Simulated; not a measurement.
# How long does CCSD(T) take for CH3NSSi?

CH3NSSi has 7 atoms, and is taken here as neutral and with spin multiplicity 1. A run at the CCSD(T)/def2-TZVPP level (188 basis functions) needed 28 s, on 2 threads of an Intel Xeon Platinum 8488C (Sapphire Rapids).

Neighbour distances include: Si–S 1.97 Å, Si–N 1.98 Å, C–N 1.14 Å, Si–H 1.49 Å. Single points, run with an electronic-structure code. Settings: def2-TZVPP (188 functions). Hardware for each run: 2 threads of an Intel Xeon Platinum 8488C (Sapphire Rapids).
- PBE-D4: 1.3 s; energy −781.95296 hartree
- r²SCAN-D4: 2.6 s; energy −782.27657 hartree
- B3LYP-D4: 1.8 s; energy −782.43335 hartree
- PBE0-D4: 1.8 s; energy −782.01083 hartree, HOMO–LUMO gap 3.97 eV
- ωB97M-V: 4.7 s; energy −782.30833 hartree
- CCSD(T) (12 frozen orbitals): 28 s; energy −781.27535 hartree, correlation energy −0.70019 hartree

On like hardware and at like settings, r²SCAN-D4 took about 2.0 times as long as PBE-D4, ωB97M-V about 3.6 times and CCSD(T) about 21 times.

The CCSD(T) run was launched with `dft run in.yaml --threads 2 --pin off --events-out ev --progress --plain --max-ram 4352MiB`.

Times are wall-clock times, each measured once on a host shared with other jobs, which makes it rough. The times of the program are those of a development build of December 2026. Unless noted, its times include a search for a lower state from other starts. The results hold for the settings shown, and need not be converged.
